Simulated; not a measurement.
# Timings for WN: PBE, CCSDT(Q) and more

WN has 2 atoms, and is taken here with a charge of +1 and with spin multiplicity 3, which need not be its ground state. A run at the CCSDT(Q)/def2-TZVPP level (87 basis functions) needed 22 s, on one NVIDIA H100 GPU and 2 threads of an AMD EPYC 7R13 (Zen 3). Every run below took under a minute.

Neighbour distances: W–N 1.62 Å. Single points, run with an electronic-structure code. Settings: def2-TZVPP (87 functions); core potential.

| Method | Energy (hartree) | Correlation energy (hartree) | Wall time | Hardware | Notes |
| --- | --- | --- | --- | --- | --- |
| PBE | −121.43219 | – | 4.6 s | 1 thread, AMD EPYC 7R13 (Zen 3) | unrestricted |
| r²SCAN | −121.45655 | – | 19 s | 1 thread, AMD EPYC 7R13 (Zen 3) | unrestricted; also forces |
| HF | −120.51327 | – | 6.0 s | 1 thread, AMD EPYC 7R13 (Zen 3) | unrestricted |
| B3LYP | −121.46631 | – | 9.0 s | 1 thread, AMD EPYC 7R13 (Zen 3) | unrestricted |
| CAM-B3LYP | −121.36239 | – | 8.5 s | 1 thread, AMD EPYC 7R13 (Zen 3) | unrestricted |
| ωB97M-V | −121.33920 | – | 33 s | 1 thread, AMD EPYC 7R13 (Zen 3) | unrestricted; also forces |
| B2PLYP | −121.23120 | – | 14 s | 1 thread, AMD EPYC 7R13 (Zen 3) | 5 frozen orbitals; unrestricted |
| RPA@PBE | −121.00693 | −0.54473 | 8.0 s | 1 thread, AMD EPYC 7R13 (Zen 3) | 5 frozen orbitals; unrestricted |
| CCSDT(Q) | −120.86628 | −0.38476 | 22 s | 1 × NVIDIA H100 + 2 threads, AMD EPYC 7R13 (Zen 3) | 5 frozen orbitals; restricted open-shell |

No ratio to PBE is drawn for the higher levels, because of different hardware or settings or searches for a lower state. ⟨S²⟩ of the unrestricted determinant reaches 3.07, against 2.00 for a pure spin state. The T1 diagnostic reaches 0.051, so coupled cluster is less dependable here than usual.

Another geometry was used too. Neighbour distances: W–N 1.68 Å. Single points, run with an electronic-structure code. Settings: unrestricted; core potential.

| Method | Basis | Energy (hartree) | Correlation energy (hartree) | Wall time | Hardware | Notes |
| --- | --- | --- | --- | --- | --- | --- |
| PBE | def2-TZVPP (87 functions) | −121.43118 | – | 12 s | 1 thread, AMD EPYC 7R13 (Zen 3) |  |
| MP2 | def2-mTZVP (55 functions) | −120.68155 | −0.18927 | 1.2 s | 1 thread, Arm Neoverse V2 | 5 frozen orbitals; no search from other starts; also forces |

No ratio is drawn from the two times, since the runs differ in hardware and settings. ⟨S²⟩ of the unrestricted determinant reaches 3.54, against 2.00 for a pure spin state.

The CCSDT(Q)/def2-TZVPP run was launched with `dft run in.yaml --threads 2 --pin off --events-out ev --progress --plain --max-ram 23808MiB --backend cuda --devices 0, --max-vram 18GiB`.

Times are wall-clock times, each measured once on a host shared with other jobs, which makes it rough. Other jobs may have used the GPU too. The times of the program are those of a development build of December 2026. Unless noted, its times include a search for a lower state from other starts. Results belong to these settings; their convergence is not shown here.
